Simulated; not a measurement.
# Li2UO4: results and run times by method

The system is a periodic cell of composition Li2UO4. A run at the r²SCAN level (28 atoms, 2×4×5 k mesh) took 7.0 min, on 1 thread of an Arm Neoverse V1.

Starting cell: 28 atoms, space group Pnma, edges of 10.547, 6.065 and 5.134 Å, angles of 90°, 11.73 Å³ per atom. Relaxation of the atoms, run with an electronic-structure code. Further output: populations and field gradients. Settings: plane waves to 420 eV with PAW; a 2×4×5 k mesh; no spin polarisation. PBE took 4.8 min on 1 thread of an Arm Neoverse V1. Result: gap 2.14 eV.

Cell: 28 atoms, space group Pnma, edges of 10.547, 6.065 and 5.134 Å, angles of 90°, 11.73 Å³ per atom. Single point with forces, stress, populations and field gradients, computed with an electronic-structure code. Settings: plane waves to 500 eV with PAW; a 2×4×5 k mesh; no spin polarisation. r²SCAN took 7.0 min on 1 thread of an Arm Neoverse V1. Result: gap 2.35 eV, pressure −1.7 GPa, largest force 0.334 eV/Å.

The r²SCAN run was launched with `dft run input.yaml --threads 1 --pin off --max-ram 3072MiB --backend cpu --events-out ev --progress --plain --runs-dir out`.

Each time is the wall time of a single run on a host shared with other jobs, which makes it rough. The times of the program are those of a development build of December 2026. Gaps are read on the k mesh, which can miss the band edges. The results hold for the settings shown, and need not be converged.
